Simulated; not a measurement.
# What B97M-V and PBE0 cost for CH5GaO3

CH5GaO3 has 10 atoms, and is taken here with a charge of −1 and with spin multiplicity 2. A run at the PBE0/def2-TZVPD level (256 basis functions) finished in 21 s, on 2 threads of an Intel Xeon Platinum 8259CL (Cascade Lake).

Neighbour distances: Ga–O 1.77 Å, C–O 1.40 Å, O–H 0.96 Å, C–H 1.10 to 1.11 Å. Single point, computed with an electronic-structure code. Settings: def2-TZVPD (256 functions); unrestricted; no search from other starts. PBE0 took 21 s on 2 threads of an Intel Xeon Platinum 8259CL (Cascade Lake). Result: energy −2191.28869 hartree.

Another geometry was used too. Neighbour distances: Ga–O 1.76 to 1.78 Å, C–O 1.41 Å, O–H 0.96 Å, C–H 1.09 to 1.10 Å. Single point with forces, run with an electronic-structure code. Settings: def2-SVP (113 functions); restricted open-shell. B97M-V took 13 s on 4 threads of an Arm Neoverse V1. Result: energy −2190.75858 hartree.

The PBE0/def2-TZVPD run was launched with `dft run input.yaml --threads 2 --pin off --max-ram 5220MiB --events-out events.jsonl --progress --plain --runs-dir runs`.

Each time is the wall time of a single run on a shared host, where other jobs can slow it. The times of the program are those of a development build of December 2026. Unless noted, its times include a search for a lower state from other starts. The results hold for the settings shown, and need not be converged.
